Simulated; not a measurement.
C6H9ClSi: results and run times by method

C6H9ClSi (SMILES C=C1C[SiH2]C(=CCl)C1) has 17 atoms, and is taken here as neutral and with spin multiplicity 1. A run at the r²SCAN-D4/def2-SVP level (165 basis functions) took 2.9 s, on 4 threads of an Arm Neoverse V1. Every run below took under ten seconds.

Neighbour distances include: C–Cl 1.73 Å, Si–C 1.89 to 1.91 Å, C–C 1.32 to 1.50 Å, Si–H 1.46 Å. Single points, computed with an electronic-structure code. Each one ran with 4 threads of an Arm Neoverse V1.

Method     Basis                     Energy (hartree)  Wall time  Notes
r²SCAN-D4  def2-SVP (165 functions)  −983.10786        2.9 s      no search from other starts
HF         STO-3G (57 functions)     −969.82617        0.28 s

No ratio is drawn from the two times, since the runs differ in settings.

The r²SCAN-D4/def2-SVP run was launched with:
    dft run input.yaml --threads 4 --pin off --max-ram 7830MiB --events-out events.jsonl --progress --plain --runs-dir runs

Each time is the wall time of a single run on a shared host, where other jobs can slow it. The times of the program are those of a development build of December 2026. Unless noted, its times include a search for a lower state from other starts. Results belong to these settings; their convergence is not shown here.
